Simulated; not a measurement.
# The cost of calculations on C2H12BNSi2

C2H12BNSi2 has 18 atoms, and is taken here as neutral and with spin multiplicity 1. A run at the CCSD(T)/def2-TZVPP level (376 basis functions) finished in 8.5 s, on one NVIDIA H100 GPU and 4 threads of an AMD EPYC 7R13 (Zen 3). Every run below took under ten seconds.

Neighbour distances include: Si–N 1.75 Å, B–N 1.44 Å, B–C 1.58 Å, Si–H 1.48 to 1.49 Å. The geometry need not be a minimum. Single points, computed with an electronic-structure code. Each one ran with one NVIDIA H100 GPU and 4 threads of an AMD EPYC 7R13 (Zen 3).

| Method | Basis | Energy (hartree) | Correlation energy (hartree) | HOMO–LUMO gap (eV) | Wall time | Notes |
| --- | --- | --- | --- | --- | --- | --- |
| BLYP-D4 | def2-TZVPP (376 functions) | −742.11788 | – | – | 3.0 s |  |
| PBE-D4 | def2-TZVPP (376 functions) | −741.65797 | – | – | 4.0 s |  |
| B97M-V | def2-TZVPP (376 functions) | −742.05135 | – | – | 3.8 s |  |
| r²SCAN-D4 | def2-TZVPP (376 functions) | −742.03898 | – | – | 4.1 s |  |
| B3LYP-D4 | def2-TZVPP (376 functions) | −742.27643 | – | – | 4.7 s |  |
| PBE0-D4 | def2-TZVPP (376 functions) | −741.75104 | – | 8.02 | 3.4 s |  |
| ωB97M-V | def2-TZVPP (376 functions) | −742.05158 | – | – | 4.5 s |  |
| PBE-QIDH | def2-TZVPP (376 functions) | −741.55212 | – | – | 6.5 s | 14 frozen orbitals |
| MP2 | def2-QZVPP (728 functions) | −740.91463 | −0.98433 | – | 5.5 s | 14 frozen orbitals |
| RPA@PBE | def2-TZVPP (376 functions) | −741.46673 | −1.63772 | – | 7.0 s | 14 frozen orbitals |
| CCSD(T) | def2-TZVPP (376 functions) | −740.94249 | −1.03855 | – | 8.5 s | 14 frozen orbitals |

No ratio to PBE-D4/def2-TZVPP is drawn for the higher levels, because of different settings or a GPU on a shared host.

The CCSD(T)/def2-TZVPP run was launched with `dft run in.yaml --threads 4 --pin off --events-out ev --progress --plain --max-ram 66560MiB --backend cuda --devices 0, --max-vram 37GiB`.

Each time is the wall time of a single run on a host shared with other jobs, which makes it rough. Other jobs may have used the GPU too. The program was a development build of December 2026, and later builds may differ in speed. Unless noted, its times include a search for a lower state from other starts. The results hold for the settings shown, and need not be converged.
